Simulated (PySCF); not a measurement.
# C4H9NSSi at 2 levels of theory: results, times and hardware

C4H9NSSi (SMILES C[Si](C)(C)N=C=S) has 16 atoms, and is taken here as neutral and with spin multiplicity 1. An NMR calculation at the B3LYP/pcSseg-1 level (178 basis functions) needed 11 s in PySCF, on 1 thread of an AMD EPYC 9R45 (Zen 5). Every run below took under a minute.

Neighbour distances include: C–S 1.58 Å, Si–N 1.75 Å, Si–C 1.87 Å, C–N 1.19 Å. NMR calculations, computed with PySCF 2.14.0 (with in-house routines). Settings: pcSseg-1 (178 functions); density fitting. Each one ran with 1 thread of an AMD EPYC 9R45 (Zen 5).

| Method | Mean C shielding (ppm) | Mean H shielding (ppm) | HOMO–LUMO gap (eV) | Wall time | Notes |
| --- | --- | --- | --- | --- | --- |
| B3LYP | 141.3 | 31.20 | 6.67 | 11 s |  |
| PBE0 | 146.3 | 31.06 | 7.10 | 16 s | also field gradients and fields on a grid |

No ratio is drawn from the two times, since the runs differ in settings.

Times are wall-clock times, each measured once on a shared host, where other jobs can slow it. The results hold for the settings shown, and need not be converged.
